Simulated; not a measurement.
What PBE and CCSDT(Q) cost for GeSiO

GeSiO has 3 atoms, and is taken here with a charge of +1 and with spin multiplicity 4, which need not be its ground state. A run at the CCSDT(Q)/cc-pVDZ level (59 basis functions) needed 1.9 min, on 1 thread of an Arm Neoverse V1. Every run below took under five minutes.

Neighbour distances: Ge–Si 2.44 Å, Ge–O 2.00 Å, Si–O 1.60 Å. Single points, computed with an electronic-structure code. Settings: cc-pVDZ (59 functions); unrestricted. Each run used 1 thread of an Arm Neoverse V1.

Method    Energy (hartree)  Correlation energy (hartree)  Wall time  Notes
BLYP      −2441.34413       –                             11 s
PBE       −2440.74836       –                             11 s
r²SCAN    −2441.20309       –                             20 s       also forces
HF        −2438.76370       –                             8.0 s
B3LYP     −2441.33225       –                             4.5 s
BHLYP     −2441.20810       –                             7.0 s
PBE0      −2440.80881       –                             4.3 s      also forces
B2PLYP    −2440.67146       –                             13 s       20 frozen orbitals
RPA@PBE   −2439.21209       −0.51374                      13 s       20 frozen orbitals
CCSD(T)   −2456.79156       −0.32170                      54 s       20 frozen orbitals; scalar-relativistic
CCSDT(Q)  −2439.09192       −0.32822                      1.9 min    20 frozen orbitals

No ratio to PBE is drawn for the higher levels, because of different settings or searches for a lower state. The T1 diagnostic reaches 0.094, so coupled cluster is less dependable here than usual.

The CCSDT(Q) run was launched with:
    dft run in.yaml --threads 1 --pin off --events-out ev --progress --plain --max-ram 2393MiB

Times are wall-clock times, each measured once on a host shared with other jobs, which makes it rough. The program was a development build of December 2026, and later builds may differ in speed. Unless noted, its times include a search for a lower state from other starts. Results belong to these settings; their convergence is not shown here.
